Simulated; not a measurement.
# How long does r²SCAN take for AlSi2H2Te?

AlSi2H2Te (SMILES [SiH]#[Si][AlH][Te]) has 6 atoms, and is taken here as neutral and with spin multiplicity 2. A run at the r²SCAN-D4/def2-SVP level (90 basis functions) took 8.7 s, on 2 threads of an Arm Neoverse V2. Every run below took under ten seconds.

Neighbour distances include: Al–Te 2.43 Å, Si–Si 2.24 Å, Al–Si 2.44 Å, Si–H 1.52 Å. Single points, run with an electronic-structure code. Settings: unrestricted. Each run used 2 threads of an Arm Neoverse V2.

| Method | Basis | Energy (hartree) | Wall time | Notes |
| --- | --- | --- | --- | --- |
| r²SCAN-D4 | def2-SVP (90 functions) | −1090.31374 | 8.7 s | no search from other starts; core potential |
| HF | STO-3G (56 functions) | −7358.35839 | 7.8 s |  |

No ratio is drawn from the two times, since the runs differ in settings.

The r²SCAN-D4/def2-SVP run was launched with `dft run input.yaml --threads 2 --pin off --max-ram 4350MiB --events-out events.jsonl --progress --plain --runs-dir runs`.

Times are wall-clock times, each measured once on a shared host, where other jobs can slow it. The program was a development build of December 2026, and later builds may differ in speed. Unless noted, its times include a search for a lower state from other starts. The results hold for the settings shown, and need not be converged.
